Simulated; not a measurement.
# How long does PBE0 take for IrP2H11?

IrP2H11 has 14 atoms, and is taken here with a charge of −1 and with spin multiplicity 2. A run at the PBE0-D4/def2-TZVPD level (228 basis functions) finished in 21 s, on 2 threads of an Arm Neoverse V1, building on an earlier run. Every run below took under a minute.

Neighbour distances: Ir–P 2.30 Å, Ir–H 1.65 Å, P–H 1.43 Å. Single points, run with an electronic-structure code. Settings: def2-TZVPD (228 functions); unrestricted; no search from other starts; core potential; started from an earlier run. Hardware for each run: 2 threads of an Arm Neoverse V1.

| Method | Energy (hartree) | Wall time |
| --- | --- | --- |
| PBE-D4 | −793.45202 | 12 s |
| r²SCAN-D4 | −793.72199 | 28 s |
| PBE0-D4 | −793.44982 | 21 s |

No ratio to PBE-D4 is drawn for r²SCAN-D4 or PBE0-D4, because of a start from an earlier run. The highest filled level lies above zero in at least one run, where the extra charge is then held only by the finite basis.

The PBE0-D4 run was launched with `dft run in.yaml --threads 2 --pin off --events-out ev --progress --plain --max-ram 4352MiB`.

Times are wall-clock times, each measured once on a host shared with other jobs, which makes it rough. The program was a development build of December 2026, and later builds may differ in speed. The results hold for the settings shown, and need not be converged.
